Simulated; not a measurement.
# What HF and r²SCAN cost for SnSiH4Cl2

SnSiH4Cl2 has 8 atoms, and is taken here as neutral and with spin multiplicity 1. A run at the r²SCAN-D4/def2-SVP level (100 basis functions) needed 7.2 s, on 1 thread of an AMD EPYC (Zen 3). Every run below took under ten seconds.

Neighbour distances: Sn–Cl 2.42 Å, Sn–Si 2.63 Å, Cl–H 1.27 Å, Si–H 1.48 Å. No bond of normal length joins HCl, SnSiH2Cl and H, which come within 2.01 Å. Single points, computed with an electronic-structure code. Each run used 1 thread of an AMD EPYC (Zen 3).
- r²SCAN-D4 (def2-SVP, 100 functions; no search from other starts; core potential): 7.2 s; energy −1426.21431 hartree, HOMO–LUMO gap 3.29 eV
- HF (STO-3G, 58 functions): 2.2 s; energy −7160.30935 hartree

No cost ratio is given, since the runs differ in settings.

The r²SCAN-D4/def2-SVP run was launched with `dft run input.yaml --threads 1 --pin off --max-ram 2610MiB --events-out events.jsonl --progress --plain --runs-dir runs`.

Each time is the wall time of a single run on a shared host, where other jobs can slow it. The program was a development build of December 2026, and later builds may differ in speed. Unless noted, its times include a search for a lower state from other starts. Results belong to these settings; their convergence is not shown here.
